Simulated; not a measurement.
# What r²SCAN and HSE06 cost for CuSi54

The system is a supercell of composition CuSi54. A run at the HSE06 level (55 atoms, 1×1×1 shifted k mesh) finished in 2.7 min, on 8 threads of an AMD EPYC 7R43 (Zen 3), building on an earlier run.

Cell: 55 atoms, edges of 11.603 Å, angles of 60°, 20.08 Å³ per atom. Single points with forces, run with an electronic-structure code. Settings: spin-polarised; total moment held. Hardware for each run: 8 threads of an AMD EPYC 7R43 (Zen 3).
- r²SCAN (plane waves to 500 eV with PAW (an earlier set); 2×2×2 shifted mesh): 78 s; no gap, largest force 0.108 eV/Å, net moment 1.00 μB
- HSE06 (plane waves to 420 eV with PAW (an earlier set); 1×1×1 shifted mesh; started from an earlier run; also populations, field gradients and analysis of states): 2.7 min; largest force 0.233 eV/Å

No cost ratio is given, since the runs differ in settings. At one k point in this cell, the results of HSE06 may be off.

The HSE06 run was launched with `dft run input.yaml --threads 8 --pin off --max-ram 18841MiB --backend cpu --events-out ev --progress --plain --runs-dir out`.

Times are wall-clock times, each measured once on a shared host, where other jobs can slow it. The times of the program are those of a development build of December 2026. With spin, its times can include a search for a lower state. Results belong to these settings; their convergence is not shown here.
